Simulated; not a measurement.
# Bi4TeSeO4 at 4 levels of theory: results, times and hardware

The system is a crystal of composition Bi4TeSeO4. A run at the HSE06 level (10 atoms, 4×4×2 k mesh) needed 3.6 min, on 4 threads of an Intel Xeon Platinum 8259CL (Cascade Lake). Every run below took under ten minutes.

Cell: 10 atoms, space group C2/m, edges of 6.802, 6.802 and 7.852 Å, angles of 106.5°, 106.5° and 33.6°, 19.20 Å³ per atom. Single points with forces, stress and bands on a path, run with an electronic-structure code. Settings: no spin polarisation. Each run used 4 threads of an Intel Xeon Platinum 8259CL (Cascade Lake).

| Method | Basis | k mesh | Gap (eV) | Pressure (GPa) | Largest force (eV/Å) | Wall time | Notes |
| --- | --- | --- | --- | --- | --- | --- | --- |
| PBE | PAW, 420 eV | 8×8×4 | 0.06 | 4.1 | 0.385 | 24 s |  |
| r²SCAN | PAW, 500 eV | 8×8×4 | 0.41 | 1.3 | 0.006 | 39 s | also fields on a grid |
| HSE06 | PAW, 420 eV | 4×4×2 | 0.60 | −0.1 | 0.134 | 3.6 min |  |

No ratio to PBE is drawn for r²SCAN or HSE06, since the runs differ in settings.

Starting cell: 10 atoms, space group C2/m, edges of 6.798, 6.798 and 7.876 Å, angles of 106.6°, 106.6° and 33.7°, 19.28 Å³ per atom. Relaxation of cell and atoms, computed with an electronic-structure code. Settings: plane waves to 500 eV with PAW; a 6×6×4 k mesh; no spin polarisation. r²SCAN+rVV10 took 5.2 min on 4 threads of an AMD EPYC (Zen 3). Result: relaxed volume 19.20 Å³/atom, gap 0.38 eV.

The HSE06 run was launched with `dft run input.yaml --threads 4 --pin off --max-ram 6451MiB --backend cpu --events-out ev --progress --plain --runs-dir out`.

Each time is the wall time of a single run on a host shared with other jobs, which makes it rough. The times of the program are those of a development build of December 2026. Gaps are read on the k mesh, which can miss the band edges. Results belong to these settings; their convergence is not shown here.
